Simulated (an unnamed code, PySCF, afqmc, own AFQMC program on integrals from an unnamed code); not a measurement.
# The cost of calculations on CH3B

CH3B has 5 atoms, and is taken here as neutral and with spin multiplicity 1. A run at the CCSD(T)/def2-QZVPP level (204 basis functions) took 35 s in the unnamed code, on 1 thread of an Arm Neoverse V2.

Neighbour distances: B–C 1.50 Å, C–H 1.08 Å, B–H 1.20 Å. Single points, run with the unnamed code.

| Method | Basis | Energy (hartree) | Correlation energy (hartree) | Wall time | Hardware | Notes |
| --- | --- | --- | --- | --- | --- | --- |
| PBE | cc-pVDZ (43 functions) | −64.49790 | – | 3.2 s | 1 thread, Arm Neoverse V1 | unrestricted |
| r²SCAN | cc-pVDZ (43 functions) | −64.56172 | – | 8.5 s | 1 thread, Arm Neoverse V1 | unrestricted |
| HF | cc-pVDZ (43 functions) | −64.17315 | – | 0.58 s | 1 thread, Arm Neoverse V1 | unrestricted |
| B3LYP | cc-pVDZ (43 functions) | −64.61148 | – | 2.6 s | 1 thread, Arm Neoverse V1 | unrestricted |
| PBE0 | cc-pVDZ (43 functions) | −64.51240 | – | 2.1 s | 1 thread, Arm Neoverse V1 | unrestricted |
| ωB97M-V | cc-pVDZ (43 functions) | −64.55382 | – | 13 s | 1 thread, Arm Neoverse V1 | unrestricted |
| B2PLYP | cc-pVDZ (43 functions) | −64.51923 | – | 2.9 s | 1 thread, Arm Neoverse V1 | 2 frozen orbitals; unrestricted |
| MP2 | cc-pVDZ (43 functions) | −64.34200 | −0.19698 | 0.24 s | 1 thread, Arm Neoverse V1 | 2 frozen orbitals |
| RPA@PBE | cc-pVDZ (43 functions) | −64.51704 | −0.37430 | 4.2 s | 1 thread, Arm Neoverse V1 | 2 frozen orbitals; unrestricted |
| CCSD(T) | cc-pVDZ (43 functions) | −64.39056 | −0.24555 | 0.70 s | 1 thread, Arm Neoverse V1 | 2 frozen orbitals |
| CCSD(T) | def2-QZVPP (204 functions) | −64.46972 | −0.30249 | 35 s | 1 thread, Arm Neoverse V2 | 2 frozen orbitals |
| CCSDT(Q) | cc-pVDZ (43 functions) | −64.39297 | −0.24795 | 9.0 s | 1 thread, Arm Neoverse V1 | 2 frozen orbitals |
| CCSDTQ | cc-pVDZ (43 functions) | −64.39289 | −0.24788 | 13 s | 1 × NVIDIA H100 + 1 thread, AMD EPYC 7R13 (Zen 3) | 2 frozen orbitals |

No ratio to PBE/cc-pVDZ is drawn for the higher levels, because of different hardware or settings or searches for a lower state. ⟨S²⟩ of the unrestricted determinant reaches 0.93, against 0.00 for a pure spin state. CCSDTQ/cc-pVDZ lies 2.33 millihartree below CCSD(T)/cc-pVDZ.

The geometry is the same as above. Single point, computed with afqmc (an in-house AFQMC program). Settings: cc-pVDZ (43 functions); 10 correlated electrons; integrals made beforehand. AFQMC/HF (phaseless, with the HF trial state; statistical error 0.92 millihartree) result: energy −64.39547 hartree.

Another geometry was used too. Neighbour distances: B–C 1.46 Å, C–H 1.07 Å, B–H 1.17 to 1.18 Å. Single points, computed with PySCF 2.14.0. Settings: STO-3G (13 functions). Each one ran with 1 thread of an Arm Neoverse V2.

| Method | Energy (hartree) | Correlation energy (hartree) | HOMO–LUMO gap (eV) | Dipole (D) | Notes |
| --- | --- | --- | --- | --- | --- |
| PBE | −63.69060 | – | 0.82 | 1.45 |  |
| r²SCAN | −63.74691 | – | 1.53 | 1.50 |  |
| PBE0 | −63.70250 | – | 3.60 | 1.59 |  |
| B2PLYP | −63.67161 | – | – | – | 2 frozen orbitals |
| MP2 | −63.42211 | −0.08343 | – | – | 2 frozen orbitals |
| CISD | −63.44935 | −0.11066 | – | – | 2 frozen orbitals |
| CCSD(T) | −63.46045 | −0.12177 | – | – | 2 frozen orbitals |
| CCSDTQ | −63.46196 | −0.12328 | – | – | 2 frozen orbitals |

No ratio to PBE is drawn for the higher levels, because of a very short run. CCSDTQ lies 1.51 millihartree below CCSD(T).

The CCSD(T)/def2-QZVPP run was launched with `dft run in.yaml --threads 1 --pin off --events-out ev --progress --plain --max-ram 2393MiB`.

Times are wall-clock times, each measured once on a host shared with other jobs, which makes it rough. Other jobs may have used the GPU too. The times of the unnamed code are those of a development build of December 2026. Unless noted, its times include a search for a lower state from other starts. Results belong to these settings; their convergence is not shown here.
